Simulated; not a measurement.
# How long does r²SCAN take for CH3F2OSi?

CH3F2OSi (SMILES F[CH+]O[SiH2]F) has 8 atoms, and is taken here with a charge of +1 and with spin multiplicity 1. A run at the r²SCAN-D4/def2-SVP level (89 basis functions) took 1.4 s, on 1 thread of an Intel Xeon 6975P-C (Granite Rapids). Every run below took under ten seconds.

Neighbour distances include: Si–F 1.58 Å, Si–O 1.85 Å, C–F 1.29 Å, C–O 1.21 Å. Single points, run with an electronic-structure code. Hardware for each run: 1 thread of an Intel Xeon 6975P-C (Granite Rapids).
- r²SCAN-D4 (def2-SVP, 89 functions; no search from other starts): 1.4 s; energy −603.57528 hartree, HOMO–LUMO gap 5.71 eV
- HF (STO-3G, 32 functions): 0.24 s; energy −594.50594 hartree

No ratio is drawn from the two times, since the runs differ in settings.

The r²SCAN-D4/def2-SVP run was launched with `dft run input.yaml --threads 1 --pin off --max-ram 2610MiB --events-out events.jsonl --progress --plain --runs-dir runs`.

Times are wall-clock times, each measured once on a host shared with other jobs, which makes it rough. The times of the program are those of a development build of December 2026. Unless noted, its times include a search for a lower state from other starts. Results belong to these settings; their convergence is not shown here.
